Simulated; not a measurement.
# Timings for C10H9N: r²SCAN50 and HSE06

C10H9N has 20 atoms, and is taken here with a charge of +1 and with spin multiplicity 2. A run at the HSE06-D3(BJ)/6-31++G** level (252 basis functions) took 38 s, on 4 threads of an AMD EPYC 7R13 (Zen 3). Every run below took under a minute.

Neighbour distances: C–N 1.31 to 1.36 Å, C–C 1.36 to 1.50 Å, C–H 1.08 to 1.09 Å. Single points, run with an electronic-structure code. Settings: unrestricted.
- HSE06-D3(BJ) (6-31++G**, 252 functions): 38 s on 4 threads of an AMD EPYC 7R13 (Zen 3); energy −440.43980 hartree
- r²SCAN50 (def2-SVPD, 292 functions): 14 s on one NVIDIA H100 GPU and 4 threads of an AMD EPYC 7R13 (Zen 3); energy −440.28529 hartree

No cost ratio is given, since the runs differ in hardware and settings.

The HSE06-D3(BJ)/6-31++G** run was launched with `dft run in.yaml --threads 4 --pin off --events-out ev --progress --plain --max-ram 46080MiB --backend cpu`.

Times are wall-clock times, each measured once on a shared host, where other jobs can slow it. Other jobs may have used the GPU too. The program was a development build of December 2026, and later builds may differ in speed. Unless noted, its times include a search for a lower state from other starts. The results hold for the settings shown, and need not be converged.
